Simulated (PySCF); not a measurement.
# The cost of calculations on C2H3Br

C2H3Br (SMILES C[C]Br) has 6 atoms, and is taken here as neutral and with spin multiplicity 3, which need not be its ground state. A run at the PBE0/def2-SVPD level (105 basis functions) needed 38 s in PySCF, on 1 thread of an Intel Xeon Platinum 8488C (Sapphire Rapids). Every run below took under a minute.

Neighbour distances: C–Br 1.81 Å, C–C 1.46 Å, C–H 1.09 to 1.10 Å. Single points with forces, run with PySCF 2.14.0. Settings: unrestricted. Hardware for each run: 1 thread of an Intel Xeon Platinum 8488C (Sapphire Rapids).

| Method | Basis | Energy (hartree) | Dipole (D) | Wall time | Notes |
| --- | --- | --- | --- | --- | --- |
| r²SCAN | def2-SVP (75 functions) | −2651.62190 | 1.37 | 39 s |  |
| HF | def2-SVP (75 functions) | −2649.43051 | 1.48 | 4.5 s |  |
| B3LYP | 6-31G* (71 functions) | −2651.76917 | 1.38 | 29 s | Cartesian functions |
| PBE0 | def2-SVP (75 functions) | −2651.28126 | 1.33 | 24 s |  |
| PBE0 | def2-SVPD (105 functions) | −2651.28782 | 1.39 | 38 s |  |

With matching settings and hardware, PBE0/def2-SVP took about 0.61 times as long as r²SCAN/def2-SVP. A ratio under one can come from fewer iterations or a quieter host. No ratio to r²SCAN/def2-SVP is drawn for B3LYP/6-31G* or PBE0/def2-SVPD, since the runs differ in settings.

The PBE0/def2-SVPD run was launched with `OMP_NUM_THREADS=1 python input.py`.

Times are wall-clock times, each measured once on a host shared with other jobs, which makes it rough. Results belong to these settings; their convergence is not shown here.
